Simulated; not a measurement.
# What PBE and HSE06 cost for Cd2ZnTe3

The system is a crystal of composition Cd2ZnTe3. A run at the HSE06 level (6 atoms, 4×4×4 k mesh) needed 6.0 min, on 4 threads of an Arm Neoverse V1. Every run below took under ten minutes.

Cell: 6 atoms, space group Imm2, edges of 7.849 Å, angles of 146.6°, 60.1° and 131.6°, 32.88 Å³ per atom. Single points with forces, stress and bands on a path, run with an electronic-structure code. Settings: no spin polarisation. Each one ran with 4 threads of an Arm Neoverse V1.

| Method | Basis | k mesh | Gap (eV) | Pressure (GPa) | Largest force (eV/Å) | Wall time |
| --- | --- | --- | --- | --- | --- | --- |
| PBE | PAW, 420 eV | 8×8×8 | 0.77 | 1.2 | 0.024 | 47 s |
| r²SCAN | PAW, 500 eV | 8×8×8 | 1.28 | 0.0 | 0.004 | 66 s |
| HSE06 | PAW, 420 eV | 4×4×4 | 1.67 | 0.3 | 0.068 | 6.0 min |
| PBE0 | PAW, 420 eV | 4×4×4 | 2.27 | 0.2 | 0.069 | 5.3 min |

No ratio to PBE is drawn for r²SCAN, HSE06 or PBE0, since the runs differ in settings.

Starting cell: 6 atoms, space group Imm2, edges of 7.924 Å, angles of 146.5°, 60.1° and 131.7°, 33.86 Å³ per atom. Relaxation of cell and atoms, run with an electronic-structure code. Further output: fields on a grid. Settings: plane waves to 500 eV with PAW; a 6×6×6 k mesh; no spin polarisation. r²SCAN took 2.6 min on 4 threads of an Arm Neoverse V1. Result: relaxed volume 32.88 Å³/atom, gap 1.28 eV.

The HSE06 run was launched with `dft run input.yaml --threads 4 --pin off --max-ram 5529MiB --backend cpu --events-out ev --progress --plain --runs-dir out`.

Times are wall-clock times, each measured once on a shared host, where other jobs can slow it. The times of the program are those of a development build of December 2026. Gaps are read on the k mesh, which can miss the band edges. Results belong to these settings; their convergence is not shown here.
